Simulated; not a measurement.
# LiMg: results and run times by method

LiMg has 2 atoms, and is taken here as neutral and with spin multiplicity 4, which need not be its ground state. A run at the full CI/aug-cc-pVTZ level (96 basis functions) needed 9.5 s, on 1 thread of an Arm Neoverse V1. Every run below took under five minutes.

Neighbour distances: Li–Mg 2.94 Å. Single points, computed with an electronic-structure code. Each run used 1 thread of an Arm Neoverse V1.

| Method | Basis | Energy (hartree) | Correlation energy (hartree) | Wall time | Notes |
| --- | --- | --- | --- | --- | --- |
| LDA | aug-cc-pVTZ (96 functions) | −206.38919 | – | 4.7 s | unrestricted |
| PBE | aug-cc-pVTZ (96 functions) | −207.33137 | – | 11 s | unrestricted |
| r²SCAN | aug-cc-pVTZ (96 functions) | −207.45272 | – | 23 s | unrestricted |
| HF | aug-cc-pVTZ (96 functions) | −206.98667 | – | 2.5 s | unrestricted |
| B3LYP | aug-cc-pVTZ (96 functions) | −207.49911 | – | 12 s | unrestricted |
| PBE0 | aug-cc-pVTZ (96 functions) | −207.35641 | – | 9.0 s | unrestricted |
| ωB97M-V | aug-cc-pVTZ (96 functions) | −207.43746 | – | 20 s | unrestricted |
| B2PLYP | aug-cc-pVTZ (96 functions) | −207.34168 | – | 8.0 s | 6 frozen orbitals; unrestricted |
| MP2 | def2-mTZVP (22 functions) | −207.00831 | −0.08565 | 0.18 s | 1 frozen orbital; unrestricted; no search from other starts; also forces |
| RPA@PBE | aug-cc-pVTZ (96 functions) | −207.04972 | −0.07184 | 18 s | 6 frozen orbitals; unrestricted |
| CCSD(T) | aug-cc-pVTZ (96 functions) | −207.00095 | −0.01426 | 20 s | 6 frozen orbitals; unrestricted |
| CCSDT | aug-cc-pVTZ (96 functions) | −207.00109 | −0.01441 | 81 s | 6 frozen orbitals; unrestricted |
| full CI | aug-cc-pVTZ (96 functions) | −207.00104 | – | 9.5 s | 6 frozen orbitals; restricted open-shell |

No ratio to PBE/aug-cc-pVTZ is drawn for the higher levels, because of different settings or searches for a lower state. CCSDT/aug-cc-pVTZ lies 0.14 millihartree below CCSD(T)/aug-cc-pVTZ.

The full CI/aug-cc-pVTZ run was launched with `dft run in.yaml --threads 1 --pin off --events-out ev --progress --plain --max-ram 2393MiB`.

Times are wall-clock times, each measured once on a shared host, where other jobs can slow it. The program was a development build of December 2026, and later builds may differ in speed. Unless noted, its times include a search for a lower state from other starts. The results hold for the settings shown, and need not be converged.
